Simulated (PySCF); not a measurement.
# How long does CCSD(T) take for NbH3O3F2?

NbH3O3F2 (SMILES [OH][Nb]([OH])([OH])([F])[F]) has 9 atoms, and is taken here as neutral and with spin multiplicity 1. A run at the CCSD(T)/3-21G level (87 basis functions) needed 70 s in PySCF, on 1 thread of an Intel Xeon at 2.5 GHz (Skylake/Cascade Lake). Every run below took under five minutes.

Neighbour distances: Nb–F 1.86 to 1.89 Å, Nb–O 1.87 to 1.91 Å, O–H 0.96 Å. Single points, computed with PySCF 2.14.0. Hardware for each run: 1 thread of an Intel Xeon at 2.5 GHz (Skylake/Cascade Lake).

| Method | Basis | Energy (hartree) | Correlation energy (hartree) | HOMO–LUMO gap (eV) | Dipole (D) | Wall time | Notes |
| --- | --- | --- | --- | --- | --- | --- | --- |
| HF | 3-21G (87 functions) | −4158.78052 | – | 14.39 | 3.84 | 14 s | also forces |
| PBE0 | def2-SVP (116 functions) | −483.64024 | – | 7.36 | 3.48 | 1.8 min | core potential; also forces |
| B2PLYP | 3-21G (87 functions) | −4161.97864 | – | – | – | 56 s | 19 frozen orbitals |
| CCSD(T) | 3-21G (87 functions) | −4159.66022 | −0.87970 | – | – | 70 s | 19 frozen orbitals |

On like hardware and at like settings, CCSD(T)/3-21G took about 1.3 times as long as B2PLYP/3-21G.

The CCSD(T)/3-21G run was launched with `OMP_NUM_THREADS=1 python job.py`.

Times are wall-clock times, each measured once on a shared host, where other jobs can slow it. The results hold for the settings shown, and need not be converged.
